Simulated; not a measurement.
# What HF and r²SCAN cost for BSnSiH3ClF

BSnSiH3ClF has 8 atoms, and is taken here as neutral and with spin multiplicity 1. A run at the r²SCAN-D4/def2-SVP level (105 basis functions) finished in 1.7 s, on 2 threads of an Intel Xeon 6975P-C (Granite Rapids). Every run below took under ten seconds.

Neighbour distances include: Sn–Cl 2.59 Å, Sn–Si 2.64 Å, Si–F 1.64 Å, B–Cl 1.98 Å. Single points, run with an electronic-structure code. Each one ran with 2 threads of an Intel Xeon 6975P-C (Granite Rapids).

| Method | Basis | Energy (hartree) | HOMO–LUMO gap (eV) | Wall time | Notes |
| --- | --- | --- | --- | --- | --- |
| r²SCAN-D4 | def2-SVP (105 functions) | −1090.16356 | 2.44 | 1.7 s | no search from other starts; core potential |
| HF | STO-3G (58 functions) | −6827.65679 | – | 0.68 s |  |

No ratio is drawn from the two times, since the runs differ in settings.

The r²SCAN-D4/def2-SVP run was launched with `dft run input.yaml --threads 2 --pin off --max-ram 4350MiB --events-out events.jsonl --progress --plain --runs-dir runs`.

Each time is the wall time of a single run on a shared host, where other jobs can slow it. The times of the program are those of a development build of December 2026. Unless noted, its times include a search for a lower state from other starts. The results hold for the settings shown, and need not be converged.
